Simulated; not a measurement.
# CHF2Ge: results and run times by method

CHF2Ge (SMILES F[CH]=[Ge-][F]) has 5 atoms, and is taken here with a charge of −1 and with spin multiplicity 1. A run at the CCSD(T)/def2-SVPD level (112 basis functions) finished in 12 s, on 2 threads of an Intel Xeon Platinum 8259CL (Cascade Lake). Every run below took under a minute.

Neighbour distances: Ge–F 1.87 Å, Ge–C 1.85 Å, C–F 1.41 Å, C–H 1.10 Å. Single points, run with an electronic-structure code. Each run used 2 threads of an Intel Xeon Platinum 8259CL (Cascade Lake).
- PBE0 (def2-TZVPD, 180 functions; also forces): 3.9 s; energy −2315.03201 hartree, HOMO–LUMO gap 4.55 eV
- MP2 (def2-TZVPPD, 188 functions; 12 frozen orbitals): 4.8 s; energy −2313.71795 hartree, correlation energy −0.92622 hartree
- CCSD(T) (def2-SVPD, 112 functions; 12 frozen orbitals): 12 s; energy −2313.05121 hartree, correlation energy −0.80504 hartree

No ratio to PBE0/def2-TZVPD is drawn for MP2/def2-TZVPPD or CCSD(T)/def2-SVPD, since the runs differ in settings.

Another geometry was used too. Neighbour distances: Ge–F 1.99 Å, Ge–C 1.84 Å, C–F 1.42 Å, C–H 1.10 Å. Single point, computed with an electronic-structure code. Settings: def2-SVPD (112 functions); no search from other starts. r²SCAN-D4 took 1.5 s on 2 threads of an Intel Xeon Platinum 8259CL (Cascade Lake). Result: energy −2314.88231 hartree, HOMO–LUMO gap 3.56 eV.

The highest filled level lies above zero in at least one run, where the extra charge is then held only by the finite basis.

The CCSD(T)/def2-SVPD run was launched with `dft run input.yaml --threads 2 --pin off --max-ram 4350MiB --events-out events.jsonl --progress --plain --runs-dir runs`.

Each time is the wall time of a single run on a host shared with other jobs, which makes it rough. The program was a development build of December 2026, and later builds may differ in speed. Unless noted, its times include a search for a lower state from other starts. The results hold for the settings shown, and need not be converged.
